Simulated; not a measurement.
What HF and r²SCAN cost for ZnBGePH3

ZnBGePH3 has 7 atoms, and is taken here with a charge of +1 and with spin multiplicity 1. A run at the r²SCAN-D4/def2-SVP level (110 basis functions) finished in 2.8 s, on 2 threads of an Intel Xeon at 2.7 GHz. Every run below took under ten seconds.

Neighbour distances include: Ge–P 2.21 Å, Zn–P 2.40 Å, B–P 1.83 Å, Zn–H 1.49 Å. Single points, run with an electronic-structure code. Hardware for each run: 2 threads of an Intel Xeon at 2.7 GHz.

Method     Basis                     Energy (hartree)  Wall time  Notes
r²SCAN-D4  def2-SVP (110 functions)  −4223.41945       2.8 s      no search from other starts
HF         STO-3G (53 functions)     −4171.79990       2.8 s

No cost ratio is given, since the runs differ in settings.

The r²SCAN-D4/def2-SVP run was launched with:
    dft run input.yaml --threads 2 --pin off --max-ram 4350MiB --events-out events.jsonl --progress --plain --runs-dir runs

Times are wall-clock times, each measured once on a shared host, where other jobs can slow it. The times of the program are those of a development build of December 2026. Unless noted, its times include a search for a lower state from other starts. Results belong to these settings; their convergence is not shown here.
